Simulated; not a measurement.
# K3N2H: results and run times by method

The system is a crystal of composition K3N2H. A run at the r²SCAN level (6 atoms, 6×6×6 k mesh) finished in 18 s, on 1 thread of an AMD EPYC 9R45 (Zen 5). Every run below took under five minutes.

Cell: 6 atoms, space group C2/m, edges of 5.698, 5.698 and 5.722 Å, angles of 91.1°, 91.1° and 56.7°, 25.88 Å³ per atom. Single points with forces and stress, computed with an electronic-structure code. Settings: a 6×6×6 k mesh; no spin polarisation. Hardware for each run: 1 thread of an AMD EPYC 9R45 (Zen 5).
- PBE (plane waves to 420 eV with PAW; also bands on a path, DOS, Bader charges, populations and fields on a grid): 71 s; no gap, pressure 0.0 GPa, largest force 0.003 eV/Å
- r²SCAN (plane waves to 500 eV with PAW): 18 s; no gap, pressure −0.9 GPa, largest force 0.363 eV/Å

No cost ratio is given, since the runs differ in settings.

The r²SCAN run was launched with `dft run input.yaml --threads 1 --pin off --max-ram 2560MiB --backend cpu --events-out ev --progress --plain --runs-dir out`.

Each time is the wall time of a single run on a shared host, where other jobs can slow it. The times of the program are those of a development build of December 2026. The results hold for the settings shown, and need not be converged.
